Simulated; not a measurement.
SiNH7O: results and run times by method

SiNH7O has 10 atoms, and is taken here as neutral and with spin multiplicity 1. A run at the CCSD(T)/def2-TZVPP level (202 basis functions) took 48 s, on 2 threads of an Arm Neoverse V2. Every run below took under a minute.

Neighbour distances include: Si–O 2.02 Å, Si–N 1.88 Å, Si–H 1.48 to 1.52 Å, O–H 0.96 Å. The geometry comes from a search for a transition state. Single points, run with an electronic-structure code. Each run used 2 threads of an Arm Neoverse V2.

Method     Basis                       Energy (hartree)  Correlation energy (hartree)  HOMO–LUMO gap (eV)  Wall time  Notes
BLYP-D4    def2-TZVPP (202 functions)  −423.69870        –                             –                   1.6 s
PBE-D4     def2-TZVPP (202 functions)  −423.43245        –                             –                   1.7 s
B97M-V     def2-TZVPP (202 functions)  −423.61998        –                             –                   6.5 s
r²SCAN-D4  def2-TZVPP (202 functions)  −423.63712        –                             –                   3.0 s
HF         STO-3G (26 functions)       −417.15323        –                             –                   0.10 s
B3LYP-D4   def2-TZVPP (202 functions)  −423.77073        –                             –                   2.5 s
PBE0-D4    def2-TZVPP (202 functions)  −423.46494        –                             7.23                2.5 s
ωB97M-V    def2-TZVPP (202 functions)  −423.64687        –                             –                   7.5 s
PBE-QIDH   def2-TZVPP (202 functions)  −423.36033        –                             –                   4.0 s      7 frozen orbitals
MP2        def2-QZVPP (394 functions)  −423.05718        −0.68801                      –                   16 s       7 frozen orbitals
RPA@PBE    def2-TZVPP (202 functions)  −423.37121        −1.06115                      –                   3.8 s      7 frozen orbitals
CCSD(T)    def2-TZVPP (202 functions)  −423.04848        −0.69506                      –                   48 s       7 frozen orbitals

At the same numerical settings on the same kind of machine, PBE-QIDH/def2-TZVPP took about 2.4 times as long as PBE-D4/def2-TZVPP, RPA@PBE/def2-TZVPP about 2.2 times and CCSD(T)/def2-TZVPP about 28 times. No ratio to PBE-D4/def2-TZVPP is drawn for MP2/def2-QZVPP, since the runs differ in settings.

The CCSD(T)/def2-TZVPP run was launched with:
    dft run in.yaml --threads 2 --pin off --events-out ev --progress --plain --max-ram 4352MiB

Times are wall-clock times, each measured once on a shared host, where other jobs can slow it. The program was a development build of December 2026, and later builds may differ in speed. Unless noted, its times include a search for a lower state from other starts. Results belong to these settings; their convergence is not shown here.
